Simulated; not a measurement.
# The cost of calculations on TiH3O2ClF2

TiH3O2ClF2 has 9 atoms, and is taken here as neutral and with spin multiplicity 1. A geometry optimisation at the BHLYP-D4/def2-SVP level (120 basis functions) needed 85 s, on 4 threads of an Arm Neoverse V1. Every run below took under five minutes.

Neighbour distances at the start: Ti–F 1.73 Å, Ti–O 1.73 to 1.86 Å, Cl–H 1.33 Å, O–H 0.95 to 0.96 Å. No bond of normal length joins TiH2O2F2 and HCl, which come within 2.20 Å. Geometry optimisation, computed with an electronic-structure code. Settings: def2-SVP (120 functions). BHLYP-D4 took 85 s on 4 threads of an Arm Neoverse V1. Result: energy −1661.14851 hartree, dipole 2.46 D.

Neighbour distances at the start: Ti–F 1.73 Å, Ti–O 1.74 to 1.86 Å, Cl–H 1.32 Å, O–H 0.95 Å. No bond of normal length joins TiH2O2F2 and HCl, which come within 2.21 Å. Geometry optimisation, run with an electronic-structure code. Settings: def2-SVP (120 functions). HF took 62 s on 2 threads of an Arm Neoverse V1. Result: energy −1657.95566 hartree, dipole 2.22 D.

The BHLYP-D4 run was launched with `dft run input.yaml --threads 4 --pin off --max-ram 5120MiB --backend cpu --events-out ev --progress --plain --runs-dir out`.

Times are wall-clock times, each measured once on a shared host, where other jobs can slow it. The times of the program are those of a development build of December 2026. Unless noted, its times include a search for a lower state from other starts. Results belong to these settings; their convergence is not shown here.
